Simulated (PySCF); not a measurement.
# What CAM-B3LYP and PBE0 cost for C5H10OSi

C5H10OSi (SMILES C=C(OC)C1C[SiH2]1) has 17 atoms, and is taken here as neutral and with spin multiplicity 1. An NMR calculation at the PBE0/pcSseg-1 level (176 basis functions) finished in 23 s in PySCF, on 1 thread of an Arm Neoverse V1. Every run below took under a minute.

Neighbour distances include: Si–C 1.85 to 1.88 Å, C–O 1.35 to 1.40 Å, C–C 1.34 to 1.54 Å, Si–H 1.48 Å. NMR calculations, computed with PySCF 2.14.0 (with in-house routines). Settings: pcSseg-1 (176 functions); density fitting. Each run used 1 thread of an Arm Neoverse V1.

| Method | Mean C shielding (ppm) | Mean H shielding (ppm) | HOMO–LUMO gap (eV) | Wall time | Notes |
| --- | --- | --- | --- | --- | --- |
| CAM-B3LYP | 118.4 | 28.67 | 8.63 | 30 s |  |
| PBE0 | 121.4 | 28.44 | 6.40 | 23 s | continuum solvent, water |

No ratio is drawn from the two times, since the runs differ in settings.

Each time is the wall time of a single run on a shared host, where other jobs can slow it. Results belong to these settings; their convergence is not shown here.
